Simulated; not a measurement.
# AlBNH5Se at 11 levels of theory: results, times and hardware

AlBNH5Se (SMILES B[NH][AlH][SeH]) has 9 atoms, and is taken here as neutral and with spin multiplicity 1. A run at the CCSD(T)/def2-TZVPP level (222 basis functions) needed 80 s, on 4 threads of an Arm Neoverse V2. Every run below took under five minutes.

Neighbour distances include: Al–Se 2.32 Å, Al–N 1.80 Å, B–N 1.40 Å, Se–H 1.47 Å. Single points, computed with an electronic-structure code. Each one ran with 4 threads of an Arm Neoverse V2.

| Method | Basis | Energy (hartree) | Correlation energy (hartree) | HOMO–LUMO gap (eV) | Dipole (D) | Wall time | Notes |
| --- | --- | --- | --- | --- | --- | --- | --- |
| LDA | def2-TZVPP (222 functions) | −2721.48849 | – | 4.43 | – | 1.1 s |  |
| revPBE-D4 | def2-TZVPP (222 functions) | −2726.46936 | – | 4.60 | – | 1.7 s |  |
| B97M-V | def2-TZVPP (222 functions) | −2726.24146 | – | 5.08 | – | 8.0 s |  |
| r²SCAN-D4 | def2-TZVPP (222 functions) | −2726.64712 | – | 5.14 | 1.30 | 4.2 s | also forces |
| CAM-B3LYP-D4 | def2-TZVPP (222 functions) | −2726.82749 | – | 8.65 | – | 3.0 s |  |
| HSE06-D4 | def2-TZVPP (222 functions) | −2726.22711 | – | 5.68 | – | 2.8 s |  |
| PBE0-D4 | def2-TZVPP (222 functions) | −2726.23553 | – | 6.44 | – | 2.6 s |  |
| B2PLYP | def2-TZVPP (222 functions) | −2726.16871 | – | – | – | 4.3 s | 16 frozen orbitals |
| MP2 | def2-QZVPP (423 functions) | −2725.01403 | −0.99444 | – | – | 14 s | 16 frozen orbitals |
| RPA@PBE | def2-TZVPP (222 functions) | −2725.00978 | −1.10049 | – | – | 4.8 s | 16 frozen orbitals |
| CCSD(T) | def2-TZVPP (222 functions) | −2724.68662 | −0.72553 | – | – | 80 s | 16 frozen orbitals |

At the same numerical settings on the same kind of machine, B2PLYP/def2-TZVPP took about 4.1 times as long as LDA/def2-TZVPP, RPA@PBE/def2-TZVPP about 4.5 times and CCSD(T)/def2-TZVPP about 76 times. No ratio to LDA/def2-TZVPP is drawn for r²SCAN-D4/def2-TZVPP or MP2/def2-QZVPP, since the runs differ in settings.

The CCSD(T)/def2-TZVPP run was launched with `dft run in.yaml --threads 4 --pin off --events-out ev --progress --plain --max-ram 10444MiB`.

Each time is the wall time of a single run on a shared host, where other jobs can slow it. The times of the program are those of a development build of December 2026. Unless noted, its times include a search for a lower state from other starts. The results hold for the settings shown, and need not be converged.
